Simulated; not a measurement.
What r²SCAN and CCSD(T) cost for C3H10BGaO

C3H10BGaO (SMILES B[CH2][Ga]([CH3])[O]C) has 16 atoms, and is taken here as neutral and with spin multiplicity 1. A run at the CCSD(T)/def2-SVP level (152 basis functions) needed 2.0 min, on 2 threads of an Intel Xeon at 2.5 GHz (Skylake/Cascade Lake). Every run below took under five minutes.

Neighbour distances include: Ga–O 1.79 Å, Ga–C 1.95 to 2.01 Å, C–O 1.40 Å, B–C 1.52 Å. Single points, computed with an electronic-structure code. Each one ran with 2 threads of an Intel Xeon at 2.5 GHz (Skylake/Cascade Lake).

Method   Basis                       Energy (hartree)  Correlation energy (hartree)  Wall time  Notes
MP2      def2-TZVPP (343 functions)  −2143.42434       −1.10475                      39 s       14 frozen orbitals
CCSD(T)  def2-SVP (152 functions)    −2142.82424       −1.00411                      2.0 min    14 frozen orbitals

No ratio is drawn from the two times, since the runs differ in settings.

Another geometry was used too. Neighbour distances include: Ga–O 1.73 Å, Ga–C 2.05 to 2.10 Å, C–O 1.41 Å, B–C 1.53 Å. Single point, computed with an electronic-structure code. Settings: def2-SVP (152 functions); no search from other starts. r²SCAN-D4 took 5.7 s on 2 threads of an Intel Xeon at 2.5 GHz (Skylake/Cascade Lake). Result: energy −2144.70770 hartree, HOMO–LUMO gap 4.12 eV.

The CCSD(T)/def2-SVP run was launched with:
    dft run input.yaml --threads 2 --pin off --max-ram 5220MiB --events-out events.jsonl --progress --plain --runs-dir runs

Each time is the wall time of a single run on a shared host, where other jobs can slow it. The times of the program are those of a development build of December 2026. Unless noted, its times include a search for a lower state from other starts. Results belong to these settings; their convergence is not shown here.
